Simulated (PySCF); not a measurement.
# The cost of calculations on C4H7BrGeSi

C4H7BrGeSi (SMILES [GeH3][C]1=C[SiH2]C=C1Br) has 14 atoms, and is taken here as neutral and with spin multiplicity 1. An NMR calculation at the B3LYP/6-31G* level (152 basis functions) took 45 s in PySCF, on 1 thread of an AMD EPYC. Every run below took under five minutes.

Neighbour distances include: C–Br 1.90 Å, Ge–C 1.95 Å, Si–C 1.89 Å, C–C 1.33 to 1.46 Å. NMR calculation, computed with PySCF 2.14.0 (with in-house routines). Settings: 6-31G* (152 functions); density fitting. B3LYP took 45 s on 1 thread of an AMD EPYC. Result: mean C shielding 52.2 ppm, mean H shielding 27.68 ppm, HOMO–LUMO gap 4.67 eV.

Another geometry was used too. Neighbour distances include: C–Br 1.92 Å, Ge–C 1.95 Å, Si–C 1.87 to 1.88 Å, C–C 1.35 to 1.47 Å. NMR calculation, computed with PySCF 2.14.0 (with in-house routines). Settings: 6-31G* (152 functions); density fitting. B97-D took 72 s on 1 thread of an AMD EPYC. Result: mean C shielding 52.7 ppm, mean H shielding 27.62 ppm, HOMO–LUMO gap 3.12 eV.

Times are wall-clock times, each measured once on a host shared with other jobs, which makes it rough. Results belong to these settings; their convergence is not shown here.
